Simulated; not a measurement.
NSO2 at 2 levels of theory: results, times and hardware

NSO2 (SMILES n1os[o+]1) has 4 atoms, and is taken here with a charge of +1 and with spin multiplicity 1. A run at the CCSD(T)/def2-TZVPP level (135 basis functions) needed 26 s, on 1 thread of an Intel Xeon at 2.5 GHz (Skylake/Cascade Lake). Every run below took under a minute.

Neighbour distances: S–O 1.74 Å, N–O 1.28 Å. Single points, run with an electronic-structure code. Each run used 1 thread of an Intel Xeon at 2.5 GHz (Skylake/Cascade Lake).

Method   Basis                       Energy (hartree)  Correlation energy (hartree)  HOMO–LUMO gap (eV)  Wall time  Notes
PBE0     def2-TZVPD (163 functions)  −602.61928        –                             4.68                8.4 s      also forces
CCSD(T)  def2-TZVPP (135 functions)  −602.15037        −0.88309                      –                   26 s       8 frozen orbitals

No cost ratio is given, since the runs differ in settings.

The CCSD(T)/def2-TZVPP run was launched with:
    dft run input.yaml --threads 1 --pin off --max-ram 2610MiB --events-out events.jsonl --progress --plain --runs-dir runs

Each time is the wall time of a single run on a shared host, where other jobs can slow it. The program was a development build of December 2026, and later builds may differ in speed. Unless noted, its times include a search for a lower state from other starts. Results belong to these settings; their convergence is not shown here.
